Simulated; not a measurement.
# What PBE and CCSD(T) cost for BeGeH2

BeGeH2 has 4 atoms, and is taken here with a charge of +1 and with spin multiplicity 2. A run at the CCSD(T)/def2-QZVPP level (185 basis functions) took 4.0 min, on 1 thread of an Arm Neoverse V2. Every run below took under five minutes.

Neighbour distances: Be–Ge 2.30 Å, Ge–H 1.60 Å, Be–H 1.35 Å. Single points, computed with an electronic-structure code. Settings: def2-QZVPP (185 functions). Each one ran with 1 thread of an Arm Neoverse V2.

| Method | Energy (hartree) | Correlation energy (hartree) | Wall time | Notes |
| --- | --- | --- | --- | --- |
| BLYP | −2092.67428 | – | 9.0 s | unrestricted |
| PBE | −2092.26085 | – | 8.5 s | unrestricted |
| B97M-V | −2092.24232 | – | 26 s | unrestricted |
| r²SCAN | −2092.58473 | – | 9.5 s | unrestricted |
| HF | −2090.87596 | – | 9.0 s | unrestricted |
| B3LYP | −2092.67285 | – | 6.5 s | unrestricted |
| PBE0 | −2092.31810 | – | 6.0 s | unrestricted |
| ωB97M-V | −2092.47991 | – | 17 s | unrestricted |
| B2PLYP | −2092.18015 | – | 9.0 s | 15 frozen orbitals; unrestricted |
| CCSD(T) | −2091.02065 | −0.15037 | 4.0 min | 15 frozen orbitals; restricted open-shell |

No ratio to PBE is drawn for the higher levels, because of different settings or searches for a lower state.

The CCSD(T) run was launched with `dft run in.yaml --threads 1 --pin off --events-out ev --progress --plain --max-ram 2393MiB`.

Times are wall-clock times, each measured once on a host shared with other jobs, which makes it rough. The program was a development build of December 2026, and later builds may differ in speed. Unless noted, its times include a search for a lower state from other starts. Results belong to these settings; their convergence is not shown here.
